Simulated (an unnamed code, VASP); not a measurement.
# HfB5C2 at 2 levels of theory: results, times and hardware

The system is a crystal of composition HfB5C2. A run at the r²SCAN level (8 atoms, 12×12×12 k mesh) finished in 28 s in the unnamed code, on 1 thread of an AMD EPYC 9R45 (Zen 5).

Starting cell: 8 atoms, space group Cm, edges of 4.739, 4.739 and 6.292 Å, angles of 119.6°, 119.6° and 38.2°, 9.31 Å³ per atom. Relaxation of cell and atoms, computed with VASP 6.6.1. Settings: plane waves to 600 eV with PAW (B, C, Hf_pv); a 6×6×4 k mesh; no spin polarisation; PBE. Result: relaxed volume 9.27 Å³/atom, no gap.

Another cell: 8 atoms, space group Immm, edges of 5.277 Å, angles of 146.4°, 104.5° and 85.2°, 9.58 Å³ per atom. Single point with forces and stress, run with the unnamed code. Settings: plane waves to 500 eV with PAW; a 12×12×12 k mesh; no spin polarisation. r²SCAN took 28 s on 1 thread of an AMD EPYC 9R45 (Zen 5). Result: no gap, pressure −1.6 GPa, largest force 0.186 eV/Å.

The r²SCAN run was launched with `dft run input.yaml --threads 1 --pin off --max-ram 2560MiB --backend cpu --events-out ev --progress --plain --runs-dir out`.

Times are wall-clock times, each measured once on a host shared with other jobs, which makes it rough. The unnamed code was a development build of December 2026, and later builds may differ in speed. The results hold for the settings shown, and need not be converged.
